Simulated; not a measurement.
The cost of calculations on C2H8BIn

C2H8BIn (SMILES BC[CH2][InH2]) has 12 atoms, and is taken here as neutral and with spin multiplicity 3, which need not be its ground state. A run at the ωB97X/x2c-TZVPPall level (265 basis functions) took 86 s, on 4 threads of an AMD EPYC 7B13 (Zen 3). Every run below took under five minutes.

Neighbour distances include: In–C 2.17 Å, C–C 1.53 Å, B–C 1.54 Å, In–H 1.73 to 1.74 Å. Single points, computed with an electronic-structure code. Each one ran with 4 threads of an AMD EPYC 7B13 (Zen 3).

Method   Basis                         Energy (hartree)  Wall time  Notes
LC-ωPBE  STO-3G (50 functions)         −5788.60789       4.1 s      restricted open-shell
ωB97X    x2c-TZVPPall (265 functions)  −5986.95203       86 s       unrestricted

No cost ratio is given, since the runs differ in settings.

The ωB97X/x2c-TZVPPall run was launched with:
    dft run in.yaml --threads 4 --pin off --events-out ev --progress --plain --max-ram 10444MiB

Times are wall-clock times, each measured once on a shared host, where other jobs can slow it. The times of the program are those of a development build of December 2026. Unless noted, its times include a search for a lower state from other starts. The results hold for the settings shown, and need not be converged.
